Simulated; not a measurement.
# The cost of calculations on C5H5NO2S

C5H5NO2S (SMILES C[n+]1cscc1C(=O)[O-]) has 14 atoms, and is taken here as neutral and with spin multiplicity 1. A run at the r²SCAN-D4/def2-SVP level (155 basis functions) finished in 2.4 s, on 4 threads of an Arm Neoverse V1.

Neighbour distances include: C–S 1.69 to 1.74 Å, C–O 1.20 Å, C–N 1.32 to 1.44 Å, C–C 1.35 to 1.74 Å. Single points, run with an electronic-structure code. Each run used 4 threads of an Arm Neoverse V1.

| Method | Basis | Energy (hartree) | Wall time | Notes |
| --- | --- | --- | --- | --- |
| r²SCAN-D4 | def2-SVP (155 functions) | −796.23489 | 2.4 s | no search from other starts |
| HF | STO-3G (54 functions) | −784.37610 | 0.26 s |  |

No cost ratio is given, since the runs differ in settings.

The r²SCAN-D4/def2-SVP run was launched with `dft run input.yaml --threads 4 --pin off --max-ram 7830MiB --events-out events.jsonl --progress --plain --runs-dir runs`.

Times are wall-clock times, each measured once on a host shared with other jobs, which makes it rough. The times of the program are those of a development build of December 2026. Unless noted, its times include a search for a lower state from other starts. Results belong to these settings; their convergence is not shown here.
